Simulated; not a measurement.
How long does PBE0 take for C2H2BeO?

C2H2BeO (SMILES C#[C][Be][OH]) has 6 atoms, and is taken here as neutral and with spin multiplicity 3, which need not be its ground state. A run at the PBE0/def2-TZVPD level (154 basis functions) took 2.1 min, on 1 thread of an AMD EPYC (Zen 3). Every run below took under five minutes.

Neighbour distances include: C–C 1.23 Å, Be–O 1.40 Å, Be–C 1.63 Å, O–H 0.96 Å. Single point, computed with an electronic-structure code. Settings: def2-TZVPD (154 functions); unrestricted. PBE0 took 2.1 min on 1 thread of an AMD EPYC (Zen 3). Result: energy −167.07881 hartree.

Another geometry was used too. Neighbour distances include: C–C 1.21 Å, Be–O 1.37 Å, Be–C 1.66 Å, O–H 0.94 Å. Single point, computed with an electronic-structure code. Settings: def2-SVP (61 functions); unrestricted; no search from other starts. r²SCAN-D4 took 44 s on 1 thread of an AMD EPYC (Zen 3). Result: energy −166.97948 hartree.

The PBE0/def2-TZVPD run was launched with:
    dft run input.yaml --threads 1 --pin off --max-ram 2610MiB --events-out events.jsonl --progress --plain --runs-dir runs

Times are wall-clock times, each measured once on a host shared with other jobs, which makes it rough. The program was a development build of December 2026, and later builds may differ in speed. Unless noted, its times include a search for a lower state from other starts. The results hold for the settings shown, and need not be converged.
